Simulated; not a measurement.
# C8H10O: results and run times by method

C8H10O (SMILES Cc1ccc(O)cc1C) has 19 atoms, and is taken here as neutral and with spin multiplicity 1. A run at the CCSD(T)/def2-TZVPP level (419 basis functions) needed 26 s, on one NVIDIA H100 GPU and 2 threads of an AMD EPYC 7R13 (Zen 3). Every run below took under a minute.

Neighbour distances: C–O 1.36 Å, C–C 1.39 to 1.50 Å, O–H 0.96 Å, C–H 1.08 to 1.09 Å. Single points, computed with an electronic-structure code. Each run used one NVIDIA H100 GPU and 2 threads of an AMD EPYC 7R13 (Zen 3).

| Method | Basis | Energy (hartree) | Correlation energy (hartree) | HOMO–LUMO gap (eV) | Dipole (D) | Wall time | Notes |
| --- | --- | --- | --- | --- | --- | --- | --- |
| BLYP-D4 | def2-TZVPP (419 functions) | −386.12916 | – | 4.20 | – | 3.3 s |  |
| revPBE-D4 | def2-TZVPP (419 functions) | −386.19647 | – | 4.23 | – | 3.3 s |  |
| B97M-V | def2-TZVPP (419 functions) | −386.25047 | – | 4.62 | – | 3.4 s |  |
| r²SCAN-D4 | def2-TZVPP (419 functions) | −386.03582 | – | 4.55 | 1.00 | 4.4 s | also forces |
| HSE06-D4 | def2-TZVPP (419 functions) | −385.78869 | – | 5.35 | – | 2.5 s |  |
| PBE0-D4 | def2-TZVPP (419 functions) | −385.81136 | – | 6.12 | – | 2.7 s |  |
| ωB97X-V | def2-TZVPP (419 functions) | −386.13756 | – | 10.30 | – | 3.1 s |  |
| B2PLYP | def2-TZVPP (419 functions) | −385.91922 | – | – | – | 4.5 s | 9 frozen orbitals |
| MP2 | def2-QZVPP (813 functions) | −385.43286 | −1.63642 | – | – | 6.0 s | 9 frozen orbitals |
| RPA@PBE | def2-TZVPP (419 functions) | −386.13701 | −2.43907 | – | – | 4.1 s | 9 frozen orbitals |
| CCSD(T) | def2-TZVPP (419 functions) | −385.43095 | −1.65111 | – | – | 26 s | 9 frozen orbitals |

No ratio to BLYP-D4/def2-TZVPP is drawn for the higher levels, because of different settings or a GPU on a shared host.

The CCSD(T)/def2-TZVPP run was launched with `dft run in.yaml --threads 2 --pin off --events-out ev --progress --plain --max-ram 22528MiB --backend cuda --devices 0, --max-vram 18GiB`.

Each time is the wall time of a single run on a host shared with other jobs, which makes it rough. Other jobs may have used the GPU too. The times of the program are those of a development build of December 2026. Unless noted, its times include a search for a lower state from other starts. Results belong to these settings; their convergence is not shown here.
